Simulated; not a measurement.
# What PBE and RPA@PBE cost for Pd2O2

Pd2O2 has 4 atoms, and is taken here as neutral and with spin multiplicity 3, which need not be its ground state. A run at the RPA@PBE/def2-TZVP level (142 basis functions) needed 2.9 s, on 4 threads of an Intel Xeon 6975P-C (Granite Rapids), building on an earlier run. Every run below took under ten seconds.

Neighbour distances: Pd–Pd 2.40 Å, Pd–O 1.95 Å. Single points, run with an electronic-structure code. Settings: def2-TZVP (142 functions); unrestricted; no search from other starts; core potential; started from an earlier run. Hardware for each run: 4 threads of an Intel Xeon 6975P-C (Granite Rapids).

| Method | Energy (hartree) | Correlation energy (hartree) | Wall time | Notes |
| --- | --- | --- | --- | --- |
| PBE-D4 | −406.14669 | – | 1.5 s |  |
| B97M-V | −406.15041 | – | 7.0 s |  |
| r²SCAN-D4 | −406.25416 | – | 7.0 s |  |
| CAM-B3LYP-D4 | −406.05482 | – | 6.0 s |  |
| LC-ωPBE | −406.10477 | – | 6.0 s |  |
| PBE0-D4 | −406.01109 | – | 5.0 s |  |
| B2PLYP | −405.76535 | – | 7.5 s | 2 frozen orbitals |
| MP2 | −405.07146 | −1.33019 | 2.3 s | 2 frozen orbitals |
| RPA@PBE | −405.66099 | −2.18235 | 2.9 s | 2 frozen orbitals |

No ratio to PBE-D4 is drawn for the higher levels, because of a start from an earlier run. ⟨S²⟩ of the unrestricted determinant reaches 3.02, against 2.00 for a pure spin state.

The RPA@PBE run was launched with `dft run in.yaml --threads 4 --pin off --events-out ev --progress --plain --max-ram 3916MiB`.

Times are wall-clock times, each measured once on a shared host, where other jobs can slow it. The times of the program are those of a development build of December 2026. Results belong to these settings; their convergence is not shown here.
